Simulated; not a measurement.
# C4H6F2O4Ti: results and run times by method

C4H6F2O4Ti has 17 atoms, and is taken here as neutral and with spin multiplicity 1. A run at the RPA@PBE/def2-SVP level (201 basis functions) needed 8.0 s, on 4 threads of an Arm Neoverse V2, building on an earlier run. Every run below took under a minute.

Neighbour distances include: Ti–F 1.73 Å, Ti–O 1.96 to 2.19 Å, Ti–C 2.43 to 2.44 Å, C–O 1.25 to 1.29 Å. Single points, run with an electronic-structure code. Settings: no search from other starts. Each one ran with 4 threads of an Arm Neoverse V2.

| Method | Basis | Energy (hartree) | Correlation energy (hartree) | HOMO–LUMO gap (eV) | Wall time | Notes |
| --- | --- | --- | --- | --- | --- | --- |
| PBE-D4 | def2-SVP (201 functions) | −1504.91841 | – | 3.63 | 3.3 s | started from an earlier run |
| r²SCAN-D4 | def2-TZVP (391 functions) | −1506.37192 | – | 4.18 | 14 s | started from an earlier run |
| HF | STO-3G (74 functions) | −1484.85919 | – | 16.32 | 0.55 s |  |
| B3LYP-D4 | def2-TZVP (391 functions) | −1506.72808 | – | 5.88 | 15 s | started from an earlier run |
| PBE0-D4 | def2-SVP (201 functions) | −1504.91456 | – | 6.22 | 5.5 s | started from an earlier run |
| MP2 | def2-SVP (201 functions) | −1503.31419 | −1.95232 | – | 4.3 s | 15 frozen orbitals; started from an earlier run |
| RPA@PBE | def2-SVP (201 functions) | −1504.14751 | −2.96424 | – | 8.0 s | 15 frozen orbitals; started from an earlier run |

No ratio to PBE-D4/def2-SVP is drawn for the higher levels, because of different settings or a start from an earlier run.

The RPA@PBE/def2-SVP run was launched with `dft run in.yaml --threads 4 --pin off --events-out ev --progress --plain --max-ram 6963MiB`.

Each time is the wall time of a single run on a host shared with other jobs, which makes it rough. The times of the program are those of a development build of December 2026. The results hold for the settings shown, and need not be converged.
